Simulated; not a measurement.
# The cost of calculations on CH7Al2N

CH7Al2N has 11 atoms, and is taken here with a charge of +1 and with spin multiplicity 2. A run at the ωB97/x2c-TZVPPall level (244 basis functions) finished in 19 s, on 2 threads of an Arm Neoverse V2. Every run below took under a minute.

Neighbour distances include: Al–Al 2.60 Å, Al–N 1.78 Å, Al–C 1.96 Å, Al–H 1.60 Å. Single points, run with an electronic-structure code. Settings: unrestricted. Each one ran with 2 threads of an Arm Neoverse V2.

| Method | Basis | Energy (hartree) | Wall time | Notes |
| --- | --- | --- | --- | --- |
| r²SCAN50 | 6-31G* (78 functions) | −581.44596 | 18 s | also forces |
| ωB97 | x2c-TZVPPall (244 functions) | −582.57866 | 19 s |  |
| PBE-QIDH | STO-3G (35 functions) | −574.05005 | 4.3 s | 12 frozen orbitals; also forces |

No ratio to r²SCAN50/6-31G* is drawn for PBE-QIDH/STO-3G, since the runs differ in settings.

The ωB97/x2c-TZVPPall run was launched with `dft run in.yaml --threads 2 --pin off --events-out ev --progress --plain --max-ram 4352MiB`.

Times are wall-clock times, each measured once on a shared host, where other jobs can slow it. The times of the program are those of a development build of December 2026. Unless noted, its times include a search for a lower state from other starts. Results belong to these settings; their convergence is not shown here.
